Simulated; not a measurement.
# TiRh at 2 levels of theory: results, times and hardware

The system is a crystal of composition TiRh. A relaxation of cell and atoms at the r²SCAN level (6 atoms, 12×12×10 k mesh) finished in 3.7 min, on 1 thread of an Intel Xeon 6975P-C (Granite Rapids). Every run below took under five minutes.

Starting cell: 6 atoms, space group P6/mmm, edges of 5.370, 5.370 and 4.099 Å, angles of 90°, 90° and 120°, 17.06 Å³ per atom. Relaxation of cell and atoms, computed with an electronic-structure code. Settings: plane waves to 500 eV with PAW; a 12×12×10 k mesh; no spin polarisation. r²SCAN took 3.7 min on 1 thread of an Intel Xeon 6975P-C (Granite Rapids). Result: relaxed volume 17.10 Å³/atom, no gap.

Starting cell: 2 atoms, space group P6/mmm, edges of 2.911, 2.911 and 4.753 Å, angles of 90°, 90° and 120°, 17.44 Å³ per atom. Relaxation of cell and atoms, run with an electronic-structure code. Settings: plane waves to 420 eV with PAW; a 6×6×4 k mesh; no spin polarisation. PBE took 8.7 s on 1 thread of an Intel Xeon Platinum 8259CL (Cascade Lake). Result: relaxed volume 15.95 Å³/atom, no gap.

The r²SCAN run was launched with `dft run input.yaml --threads 1 --pin off --max-ram 2560MiB --backend cpu --events-out ev --progress --plain --runs-dir out`.

Each time is the wall time of a single run on a shared host, where other jobs can slow it. The times of the program are those of a development build of December 2026. The results hold for the settings shown, and need not be converged.
